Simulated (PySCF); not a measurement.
How long does PBE0 take for C7H8O2?

C7H8O2 (SMILES O=CC1CC=CC(=O)C1) has 17 atoms, and is taken here as neutral and with spin multiplicity 1. A TDDFT calculation at the PBE0/def2-SVPD level (250 basis functions) needed 44 s in PySCF, on 1 thread of an Intel Xeon at 2.6 GHz. Every run below took under five minutes.

Neighbour distances: C–O 1.20 to 1.21 Å, C–C 1.33 to 1.53 Å, C–H 1.08 to 1.11 Å. TDDFT calculations with polarisability, run with PySCF 2.14.0 (with in-house routines). Settings: def2-SVPD (250 functions); density fitting. Each run used 1 thread of an Intel Xeon at 2.6 GHz.

Method  Lowest singlet excitation (eV)  HOMO–LUMO gap (eV)  Wall time  Notes
PBE     3.11                            2.94                60 s       1 singlet and 2 triplets; Tamm–Dancoff
PBE0    3.65                            5.55                44 s       6 singlets and 2 triplets

No cost ratio is given, since the runs differ in settings.

Each time is the wall time of a single run on a shared host, where other jobs can slow it. The results hold for the settings shown, and need not be converged.
